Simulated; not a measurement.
# The cost of calculations on Cu8Te4

Cu8Te4 has 12 atoms, and is taken here with a charge of −1 and with spin multiplicity 2. A run at the RPA@PBE/def2-SVP level (352 basis functions) needed 11 s, on one NVIDIA H100 GPU and 2 threads of an AMD EPYC 7R13 (Zen 3), building on an earlier run.

Neighbour distances: Cu–Te 2.52 to 2.78 Å, Cu–Cu 2.34 to 3.07 Å. Single points, run with an electronic-structure code. Settings: unrestricted; no search from other starts; core potential; started from an earlier run. Hardware for each run: one NVIDIA H100 GPU and 2 threads of an AMD EPYC 7R13 (Zen 3).
- PBE-D4 (def2-SVP, 352 functions): 12 s; energy −14193.21066 hartree
- r²SCAN-D4 (def2-TZVP, 560 functions; density fitting): 11 s; energy −14197.46493 hartree
- PBE0-D4 (def2-SVP, 352 functions): 15 s; energy −14193.26782 hartree
- MP2 (def2-SVP, 352 functions; 88 frozen orbitals): 9.0 s; energy −14181.35559 hartree, correlation energy −3.19935 hartree
- RPA@PBE (def2-SVP, 352 functions; 88 frozen orbitals): 11 s; energy −14181.90379 hartree, correlation energy −4.13576 hartree

No ratio to PBE-D4/def2-SVP is drawn for the higher levels, because of different settings or a start from an earlier run.

The RPA@PBE/def2-SVP run was launched with `dft run in.yaml --threads 2 --pin off --events-out ev --progress --plain --max-ram 32768MiB --backend cuda --devices 0, --max-vram 18GiB`.

Each time is the wall time of a single run on a shared host, where other jobs can slow it. Other jobs may have used the GPU too. The program was a development build of December 2026, and later builds may differ in speed. The results hold for the settings shown, and need not be converged.
